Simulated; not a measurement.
# W3O9 at 3 levels of theory: results, times and hardware

W3O9 has 12 atoms, and is taken here as neutral and with spin multiplicity 1. A run at the PBE0-D4/def2-TZVPD level (489 basis functions) needed 64 s, on 4 threads of an Intel Xeon at 2.5 GHz. Every run below took under five minutes.

Neighbour distances: W–W 2.79 to 3.15 Å, W–O 1.73 to 1.98 Å, O–O 1.46 Å. Single points, computed with an electronic-structure code. Settings: def2-TZVPD (489 functions); no search from other starts; core potential. Hardware for each run: 4 threads of an Intel Xeon at 2.5 GHz.
- PBE-D4 (started from an earlier run): 28 s; energy −878.56364 hartree, HOMO–LUMO gap 1.35 eV
- r²SCAN-D4 (started from an earlier run): 41 s; energy −878.85870 hartree, HOMO–LUMO gap 1.54 eV
- PBE0-D4: 64 s; energy −878.25955 hartree, HOMO–LUMO gap 3.20 eV

No ratio to PBE-D4 is drawn for r²SCAN-D4 or PBE0-D4, because of different settings or a start from an earlier run.

The PBE0-D4 run was launched with `dft run in.yaml --threads 4 --pin off --events-out ev --progress --plain --max-ram 6963MiB`.

Each time is the wall time of a single run on a shared host, where other jobs can slow it. The times of the program are those of a development build of December 2026. The results hold for the settings shown, and need not be converged.
